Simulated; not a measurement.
MgAl35N36: results and run times by method

The system is a supercell of composition MgAl35N36. A run at the HSE06 level (72 atoms, 1×1×1 shifted k mesh) took 3.0 min, on 8 threads of an Intel Xeon Platinum 8488C (Sapphire Rapids), building on an earlier run. Every run below took under five minutes.

Cell: 72 atoms, edges of 9.389, 9.389 and 10.035 Å, angles of 90°, 90° and 120°, 10.64 Å³ per atom. Single points with forces, computed with an electronic-structure code. Settings: a 1×1×1 shifted k mesh; spin-polarised; total moment held. Hardware for each run: 8 threads of an Intel Xeon Platinum 8488C (Sapphire Rapids).

Method  Basis                         Gap (eV)  Largest force (eV/Å)  Net moment (μB)  Wall time  Notes
PBE     PAW (an earlier set), 420 eV  0.04      0.010                 1.00             5.0 s      started from an earlier run
r²SCAN  PAW (an earlier set), 500 eV  0.06      0.175                 1.00             22 s
HSE06   PAW (an earlier set), 420 eV  0.50      0.716                 1.00             3.0 min    started from an earlier run; also populations, field gradients and analysis of states

No ratio to PBE is drawn for r²SCAN or HSE06, since the runs differ in settings. The gap is 0.46 eV wider with HSE06 than with PBE. At one k point in this cell, the results of HSE06 may be off.

The HSE06 run was launched with:
    dft run input.yaml --threads 8 --pin off --max-ram 19783MiB --backend cpu --events-out ev --progress --plain --runs-dir out

Times are wall-clock times, each measured once on a shared host, where other jobs can slow it. The program was a development build of December 2026, and later builds may differ in speed. With spin, its times can include a search for a lower state. Gaps lie between the cell's highest filled and lowest empty level on the k mesh. The 1×1×1 mesh is coarse, and a denser one would cost more. Results belong to these settings; their convergence is not shown here.
